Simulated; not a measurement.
# CH7N3O at 2 levels of theory: results, times and hardware

CH7N3O (SMILES NC(N)(N)O) has 12 atoms, and is taken here as neutral and with spin multiplicity 3, which need not be its ground state. A run at the PBE0/def2-TZVPD level (251 basis functions) took 22 s, on 2 threads of an Arm Neoverse V1. Every run below took under a minute.

Neighbour distances: C–O 1.42 Å, C–N 1.45 to 1.47 Å, O–H 0.97 Å, N–H 1.02 Å. Single point, run with an electronic-structure code. Settings: def2-TZVPD (251 functions); unrestricted. PBE0 took 22 s on 2 threads of an Arm Neoverse V1. Result: energy −281.40748 hartree.

Another geometry was used too. Neighbour distances: C–O 1.41 Å, C–N 1.44 to 1.46 Å, O–H 0.96 Å, N–H 1.01 Å. Single point, run with an electronic-structure code. Settings: def2-SVP (105 functions); unrestricted; no search from other starts. r²SCAN-D4 took 4.5 s on 2 threads of an Arm Neoverse V1. Result: energy −281.21543 hartree.

The PBE0/def2-TZVPD run was launched with `dft run input.yaml --threads 2 --pin off --max-ram 4350MiB --events-out events.jsonl --progress --plain --runs-dir runs`.

Each time is the wall time of a single run on a shared host, where other jobs can slow it. The times of the program are those of a development build of December 2026. Unless noted, its times include a search for a lower state from other starts. The results hold for the settings shown, and need not be converged.
